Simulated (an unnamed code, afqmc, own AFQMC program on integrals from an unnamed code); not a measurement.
How long does CCSDT(Q) take for GaBNH?

GaBNH has 4 atoms, and is taken here with a charge of +1 and with spin multiplicity 2. A run at the CCSDT(Q)/cc-pVDZ level (60 basis functions) took 95 s in the unnamed code, on 1 thread of an Arm Neoverse V2.

Neighbour distances: Ga–N 1.70 Å, Ga–B 1.91 Å, B–H 1.18 Å. Single points, computed with the unnamed code.

Method          Basis                       Energy (hartree)  Correlation energy (hartree)  Wall time  Hardware                         Notes
BLYP            cc-pVDZ (60 functions)      −2004.55840       –                             14 s       1 thread, Arm Neoverse V2        unrestricted
PBE             cc-pVDZ (60 functions)      −2004.10358       –                             15 s       1 thread, Arm Neoverse V2        unrestricted
r²SCAN          cc-pVDZ (60 functions)      −2004.44260       –                             31 s       1 thread, Arm Neoverse V2        unrestricted
HF              cc-pVDZ (60 functions)      −2002.50009       –                             6.0 s      1 thread, Arm Neoverse V2        unrestricted
B3LYP           cc-pVDZ (60 functions)      −2004.55250       –                             13 s       1 thread, Arm Neoverse V2        unrestricted
PBE0            cc-pVDZ (60 functions)      −2004.14656       –                             12 s       1 thread, Arm Neoverse V2        unrestricted
ωB97M-V         cc-pVDZ (60 functions)      −2004.36325       –                             31 s       1 thread, Arm Neoverse V2        unrestricted
B2PLYP          cc-pVDZ (60 functions)      −2003.99903       –                             16 s       1 thread, Arm Neoverse V2        16 frozen orbitals; unrestricted
MP2             cc-pVDZ (60 functions)      −2002.68232       −0.18223                      7.5 s      1 thread, Arm Neoverse V2        16 frozen orbitals; unrestricted; also forces
RPA@PBE         cc-pVDZ (60 functions)      −2002.85281       −0.43578                      15 s       1 thread, Arm Neoverse V2        16 frozen orbitals; unrestricted
SC-NEVPT2(9,9)  cc-pVDZ (60 functions)      −2002.69048       –                             64 s       1 thread, Arm Neoverse V2        frozen core; restricted open-shell
CCSD            cc-pVDZ (60 functions)      −2002.72450       −0.22441                      21 s       1 thread, Arm Neoverse V2        16 frozen orbitals; unrestricted
CCSD(T)         cc-pVDZ (60 functions)      −2002.73155       −0.23146                      22 s       1 thread, Arm Neoverse V2        16 frozen orbitals; unrestricted
CCSD(T)         def2-TZVPP (124 functions)  −2002.83863       −0.28077                      67 s       1 thread, AMD EPYC 9R45 (Zen 5)  16 frozen orbitals; unrestricted
CCSDT(Q)        cc-pVDZ (60 functions)      −2002.73854       −0.23843                      95 s       1 thread, Arm Neoverse V2        16 frozen orbitals; unrestricted

No ratio to PBE/cc-pVDZ is drawn for the higher levels, because of different hardware or settings or searches for a lower state. ⟨S²⟩ of the unrestricted determinant reaches 1.74, against 0.75 for a pure spin state. CCSDT(Q)/cc-pVDZ lies 6.99 millihartree below CCSD(T)/cc-pVDZ. The T1 diagnostic reaches 0.077, so coupled cluster is less dependable here than usual.

The geometry is the same as above. Single point, run with afqmc (an in-house AFQMC program). Settings: cc-pVDZ (60 functions); unrestricted; 11 correlated electrons; integrals made beforehand. AFQMC/HF (phaseless, with the HF trial state; statistical error 2.05 millihartree) result: energy −2002.73445 hartree.

The CCSDT(Q)/cc-pVDZ run was launched with:
    dft run in.yaml --threads 1 --pin off --events-out ev --progress --plain --max-ram 2393MiB

Times are wall-clock times, each measured once on a host shared with other jobs, which makes it rough. The unnamed code was a development build of December 2026, and later builds may differ in speed. Unless noted, its times include a search for a lower state from other starts. Results belong to these settings; their convergence is not shown here.
